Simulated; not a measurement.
# Au3H6 at 10 levels of theory: results, times and hardware

Au3H6 has 9 atoms, and is taken here as neutral and with spin multiplicity 2. A run at the RPA@PBE/def2-TZVP level (156 basis functions) took 6.5 s, on 4 threads of an Arm Neoverse V2, building on an earlier run. Every run below took under a minute.

Neighbour distances: Au–Au 2.69 to 2.75 Å, Au–H 1.60 to 1.94 Å. Single points, computed with an electronic-structure code. Settings: def2-TZVP (156 functions); unrestricted; no search from other starts; core potential; started from an earlier run. Each run used 4 threads of an Arm Neoverse V2.

| Method | Energy (hartree) | Correlation energy (hartree) | Dipole (D) | Wall time | Notes |
| --- | --- | --- | --- | --- | --- |
| BLYP-D4 | −410.72058 | – | – | 3.6 s |  |
| PBE-D4 | −410.89737 | – | 5.24 | 3.4 s | also forces |
| r²SCAN-D4 | −410.95742 | – | – | 6.5 s |  |
| HF | −407.75685 | – | – | 1.7 s |  |
| CAM-B3LYP-D4 | −410.62542 | – | – | 4.3 s |  |
| PBE0-D4 | −410.75233 | – | – | 4.5 s |  |
| ωB97X-V | −410.65111 | – | – | 13 s |  |
| PBE-QIDH | −410.17251 | – | – | 7.0 s | no frozen orbitals |
| MP2 | −409.17863 | −1.42178 | – | 3.0 s | no frozen orbitals |
| RPA@PBE | −409.54010 | −1.86511 | – | 6.5 s | no frozen orbitals |

No ratio to PBE-D4 is drawn for the higher levels, since the runs differ in settings.

The RPA@PBE run was launched with `dft run in.yaml --threads 4 --pin off --events-out ev --progress --plain --max-ram 3916MiB`.

Times are wall-clock times, each measured once on a host shared with other jobs, which makes it rough. The program was a development build of December 2026, and later builds may differ in speed. The results hold for the settings shown, and need not be converged.
